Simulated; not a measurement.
# Timings for C4H9N: PBE, CCSD(T) and more

C4H9N (SMILES CCC=CN) has 14 atoms, and is taken here as neutral and with spin multiplicity 1. A run at the CCSD(T)/def2-TZVPP level (281 basis functions) took 3.7 min, on 4 threads of an Arm Neoverse V2. Every run below took under five minutes.

Neighbour distances: C–N 1.39 Å, C–C 1.33 to 1.53 Å, N–H 1.01 Å, C–H 1.09 to 1.10 Å. Single points, computed with an electronic-structure code. Each run used 4 threads of an Arm Neoverse V2.

| Method | Basis | Energy (hartree) | Correlation energy (hartree) | HOMO–LUMO gap (eV) | Dipole (D) | Wall time | Notes |
| --- | --- | --- | --- | --- | --- | --- | --- |
| PBE-D4 | def2-TZVPP (281 functions) | −212.37944 | – | 4.72 | 1.46 | 2.4 s | also forces |
| r²SCAN-D4 | def2-TZVPP (281 functions) | −212.52921 | – | 5.19 | 1.45 | 4.6 s | also forces |
| B3LYP-D4 | def2-TZVPP (281 functions) | −212.68426 | – | 6.32 | 1.41 | 4.3 s | also forces |
| PBE0-D4 | def2-TZVPP (281 functions) | −212.40659 | – | 6.82 | – | 2.6 s |  |
| ωB97X-V | def2-TZVPP (281 functions) | −212.59442 | – | 11.13 | – | 7.0 s |  |
| B2PLYP | def2-TZVPP (281 functions) | −212.46347 | – | – | – | 5.5 s | 5 frozen orbitals |
| MP2 | def2-QZVPP (555 functions) | −212.18361 | −0.95011 | – | – | 28 s | 5 frozen orbitals |
| CCSD(T) | def2-TZVPP (281 functions) | −212.20033 | −0.97695 | – | – | 3.7 min | 5 frozen orbitals |

At the same numerical settings on the same kind of machine, r²SCAN-D4/def2-TZVPP took about 2.0 times as long as PBE-D4/def2-TZVPP, and B3LYP-D4/def2-TZVPP about 1.8 times. No ratio to PBE-D4/def2-TZVPP is drawn for the other higher levels, since the runs differ in settings.

The CCSD(T)/def2-TZVPP run was launched with `dft run in.yaml --threads 4 --pin off --events-out ev --progress --plain --max-ram 10444MiB`.

Each time is the wall time of a single run on a shared host, where other jobs can slow it. The times of the program are those of a development build of December 2026. Unless noted, its times include a search for a lower state from other starts. The results hold for the settings shown, and need not be converged.
